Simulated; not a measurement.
What HF and r²SCAN cost for C5H12Be

C5H12Be (SMILES [BeH][CH2]C(C)(C)C) has 18 atoms, and is taken here as neutral and with spin multiplicity 1. A run at the r²SCAN-D4/def2-SVP level (139 basis functions) took 3.6 s, on 2 threads of an Arm Neoverse V1.

Neighbour distances: C–C 1.53 Å, Be–C 1.72 Å, C–H 1.09 Å, Be–H 1.29 Å. Single points, run with an electronic-structure code. Each run used 2 threads of an Arm Neoverse V1.

Method     Basis                     Energy (hartree)  Wall time  Notes
r²SCAN-D4  def2-SVP (139 functions)  −212.17115        3.6 s      no search from other starts
HF         STO-3G (42 functions)     −208.43537        0.28 s

No cost ratio is given, since the runs differ in settings.

The r²SCAN-D4/def2-SVP run was launched with:
    dft run input.yaml --threads 2 --pin off --max-ram 4350MiB --events-out events.jsonl --progress --plain --runs-dir runs

Times are wall-clock times, each measured once on a host shared with other jobs, which makes it rough. The program was a development build of December 2026, and later builds may differ in speed. Unless noted, its times include a search for a lower state from other starts. The results hold for the settings shown, and need not be converged.
